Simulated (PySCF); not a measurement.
Timings for C4H7OS: M06 and PBE0

C4H7OS (SMILES C[S+](C)C=C=O) has 13 atoms, and is taken here with a charge of +1 and with spin multiplicity 1. A run at the PBE0-D3(BJ)/ma-def2-TZVP level (258 basis functions) needed 14 s in PySCF, on 1 thread of an Arm Neoverse V1. Every run below took under a minute.

Neighbour distances: C–S 1.73 to 1.80 Å, C–O 1.14 Å, C–C 1.33 Å, C–H 1.09 to 1.10 Å. Single points, run with PySCF 2.14.0 (with in-house routines). Settings: ma-def2-TZVP (258 functions); density fitting. Each one ran with 1 thread of an Arm Neoverse V1.

Method       Energy (hartree)  HOMO–LUMO gap (eV)  Wall time  Notes
M06          −629.67786        6.02                34 s
PBE0-D3(BJ)  −629.53780        5.89                14 s       continuum solvent, dichloromethane

No cost ratio is given, since the runs differ in settings.

Each time is the wall time of a single run on a shared host, where other jobs can slow it. Results belong to these settings; their convergence is not shown here.
